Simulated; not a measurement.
# Timings for AlSi17N24: PBE, HSE06 and more

The system is a supercell of composition AlSi17N24. A run at the HSE06 level (42 atoms, 1×1×1 shifted k mesh) took 58 s, on 8 threads of an Intel Xeon Platinum 8488C (Sapphire Rapids), building on an earlier run. Every run below took under a minute.

Cell: 42 atoms, edges of 7.663, 7.663 and 8.778 Å, angles of 90°, 90° and 120°, 10.63 Å³ per atom. Single points with forces, run with an electronic-structure code. Settings: a 1×1×1 shifted k mesh; spin-polarised; total moment held. Each one ran with 8 threads of an Intel Xeon Platinum 8488C (Sapphire Rapids).
- PBE (plane waves to 420 eV with PAW (an earlier set); started from an earlier run): 2.2 s; gap 0.12 eV, largest force 0.024 eV/Å, net moment 1.00 μB
- r²SCAN (plane waves to 500 eV with PAW (an earlier set)): 8.0 s; gap 0.15 eV, largest force 0.462 eV/Å, net moment 1.00 μB
- HSE06 (plane waves to 420 eV with PAW (an earlier set); started from an earlier run; also populations, field gradients and analysis of states): 58 s; gap 0.82 eV, largest force 1.294 eV/Å, net moment 1.00 μB

No ratio to PBE is drawn for r²SCAN or HSE06, since the runs differ in settings. From PBE to HSE06 the gap goes from 0.12 to 0.82 eV. At one k point in this cell, the results of HSE06 may be off.

The HSE06 run was launched with `dft run input.yaml --threads 8 --pin off --max-ram 18841MiB --backend cpu --events-out ev --progress --plain --runs-dir out`.

Times are wall-clock times, each measured once on a host shared with other jobs, which makes it rough. The program was a development build of December 2026, and later builds may differ in speed. With spin, its times can include a search for a lower state. Gaps lie between the cell's highest filled and lowest empty level on the k mesh. The 1×1×1 mesh is coarse, and a denser one would cost more. Results belong to these settings; their convergence is not shown here.
